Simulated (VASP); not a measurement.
# Timings for CdBN: RPBE and r²SCAN

The system is a crystal of composition CdBN. A run at the r²SCAN level (6 atoms, 6×6×3 shifted k mesh) took 7.3 min in VASP, with 1 MPI rank on an Intel Xeon. Every run below took under ten minutes.

Cell: 6 atoms, space group P4/nmm, edges of 3.241, 3.241 and 7.477 Å, angles of 90°, 13.09 Å³ per atom. Single points with forces and stress, computed with VASP 6.6.1. Settings: no spin polarisation. Each one ran with 1 MPI rank on an Intel Xeon.

| Method | Basis | k mesh | Gap (eV) | Pressure (GPa) | Largest force (eV/Å) | Wall time | Notes |
| --- | --- | --- | --- | --- | --- | --- | --- |
| RPBE | PAW (B, Cd, N), 600 eV | 6×6×3 | none | −7.9 | 4.116 | 52 s | also fields on a grid |
| r²SCAN | PAW (B, Cd, N), 660 eV | 6×6×3 shifted | none | −12.9 | 4.465 | 7.3 min | symmetry off |

No ratio is drawn from the two times, since the runs differ in settings. The forces show that the atoms are well away from equilibrium. The time of r²SCAN includes a first step with PBE, which took 1.9 min.

Each step of the r²SCAN run was launched with `mpirun -np 1 vasp_std > vasp.out`.

Times are wall-clock times, each measured once on a shared host, where other jobs can slow it. The results hold for the settings shown, and need not be converged.
